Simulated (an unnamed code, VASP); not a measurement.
# YNiIn2 at 2 levels of theory: results, times and hardware

The system is a crystal of composition YNiIn2. A run at the r²SCAN level (8 atoms, 6×6×3 k mesh) finished in 26 min in VASP, with 1 MPI rank on an Intel Xeon.

Starting cell: 8 atoms, space group Cmcm, edges of 5.656, 5.656 and 7.295 Å, angles of 90°, 90° and 135°, 20.64 Å³ per atom. Relaxation of cell and atoms, computed with the unnamed code. Settings: plane waves to 420 eV with PAW; a 10×10×6 k mesh; no spin polarisation; PBE. Result: relaxed volume 21.05 Å³/atom, no gap.

Another cell: 8 atoms, space group Cmcm, edges of 5.639, 5.639 and 7.300 Å, angles of 90°, 90° and 135°, 20.52 Å³ per atom. Single point with forces, stress and fields on a grid, computed with VASP 6.6.1. Settings: plane waves to 660 eV with PAW (In_d, Ni, Y_sv); a 6×6×3 k mesh; no spin polarisation. r²SCAN took 26 min with 1 MPI rank on an Intel Xeon. Result: no gap, pressure 0.4 GPa, largest force 0.060 eV/Å.

The time of r²SCAN includes a first step with PBE, which took 8.1 min.

Each step of the r²SCAN run was launched with `mpirun -np 1 vasp_std > vasp.out`.

Each time is the wall time of a single run on a host shared with other jobs, which makes it rough. The results hold for the settings shown, and need not be converged.
